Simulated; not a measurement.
C2H7B2FO2 at 3 levels of theory: results, times and hardware

C2H7B2FO2 (SMILES BOBOC(C)F) has 14 atoms, and is taken here as neutral and with spin multiplicity 1. A run at the CCSD(T)/def2-SVP level (133 basis functions) needed 21 s, on 4 threads of an Arm Neoverse V1.

Neighbour distances include: C–F 1.39 Å, C–O 1.40 Å, B–O 1.35 to 1.37 Å, C–C 1.50 Å. Single points, run with an electronic-structure code. Each one ran with 4 threads of an Arm Neoverse V1.

Method   Basis                       Energy (hartree)  Correlation energy (hartree)  Wall time  Notes
MP2      def2-TZVPP (315 functions)  −379.88828        −1.24999                      6.0 s      7 frozen orbitals
CCSD(T)  def2-SVP (133 functions)    −379.26323        −1.07180                      21 s       7 frozen orbitals

No cost ratio is given, since the runs differ in settings.

Another geometry was used too. Neighbour distances include: C–F 1.38 Å, C–O 1.37 Å, B–O 1.30 to 1.38 Å, C–C 1.52 Å. Single point, run with an electronic-structure code. Settings: def2-SVP (133 functions); no search from other starts. r²SCAN-D4 took 1.5 s on 4 threads of an Arm Neoverse V1. Result: energy −380.04233 hartree.

The CCSD(T)/def2-SVP run was launched with:
    dft run input.yaml --threads 4 --pin off --max-ram 7830MiB --events-out events.jsonl --progress --plain --runs-dir runs

Each time is the wall time of a single run on a shared host, where other jobs can slow it. The times of the program are those of a development build of December 2026. Unless noted, its times include a search for a lower state from other starts. The results hold for the settings shown, and need not be converged.
